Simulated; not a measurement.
# The cost of calculations on C6H6Cl2O

C6H6Cl2O (SMILES ClC(Cl)Cc1ccco1) has 15 atoms, and is taken here as neutral and with spin multiplicity 1. A run at the CCSD(T)/def2-SVP level (164 basis functions) took 65 s, on 4 threads of an Arm Neoverse V2. Every run below took under five minutes.

Neighbour distances: C–Cl 1.78 Å, C–O 1.35 Å, C–C 1.36 to 1.52 Å, C–H 1.09 to 1.10 Å. Single points, computed with an electronic-structure code. Hardware for each run: 4 threads of an Arm Neoverse V2.
- MP2 (def2-TZVPP, 385 functions; 17 frozen orbitals): 16 s; energy −1226.25143 hartree, correlation energy −1.58012 hartree
- CCSD(T) (def2-SVP, 164 functions; 17 frozen orbitals): 65 s; energy −1225.36847 hartree, correlation energy −1.35930 hartree

No cost ratio is given, since the runs differ in settings.

Another geometry was used too. Neighbour distances: C–Cl 1.78 Å, C–O 1.34 to 1.35 Å, C–C 1.36 to 1.53 Å, C–H 1.07 to 1.09 Å. Single point, computed with an electronic-structure code. Settings: def2-SVP (164 functions); no search from other starts. r²SCAN-D4 took 2.8 s on 4 threads of an Arm Neoverse V2. Result: energy −1227.10711 hartree.

The CCSD(T)/def2-SVP run was launched with `dft run input.yaml --threads 4 --pin off --max-ram 7830MiB --events-out events.jsonl --progress --plain --runs-dir runs`.

Each time is the wall time of a single run on a shared host, where other jobs can slow it. The times of the program are those of a development build of December 2026. Unless noted, its times include a search for a lower state from other starts. The results hold for the settings shown, and need not be converged.
